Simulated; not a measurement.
# How long does r²SCAN take for C4H6F3NO?

C4H6F3NO (SMILES NC1COC1C(F)(F)F) has 15 atoms, and is taken here as neutral and with spin multiplicity 1. A run at the r²SCAN-D4/def2-SVP level (156 basis functions) needed 8.4 s, on 2 threads of an Intel Xeon at 2.5 GHz (Skylake/Cascade Lake). Every run below took under ten seconds.

Neighbour distances include: C–F 1.33 to 1.35 Å, C–O 1.42 to 1.43 Å, C–N 1.44 Å, C–C 1.52 to 1.54 Å. Single points, computed with an electronic-structure code. Each run used 2 threads of an Intel Xeon at 2.5 GHz (Skylake/Cascade Lake).

| Method | Basis | Energy (hartree) | HOMO–LUMO gap (eV) | Wall time | Notes |
| --- | --- | --- | --- | --- | --- |
| r²SCAN-D4 | def2-SVP (156 functions) | −584.78375 | 6.71 | 8.4 s | no search from other starts |
| HF | STO-3G (51 functions) | −574.79991 | – | 1.2 s |  |

No cost ratio is given, since the runs differ in settings.

The r²SCAN-D4/def2-SVP run was launched with `dft run input.yaml --threads 2 --pin off --max-ram 5220MiB --events-out events.jsonl --progress --plain --runs-dir runs`.

Times are wall-clock times, each measured once on a shared host, where other jobs can slow it. The program was a development build of December 2026, and later builds may differ in speed. Unless noted, its times include a search for a lower state from other starts. The results hold for the settings shown, and need not be converged.
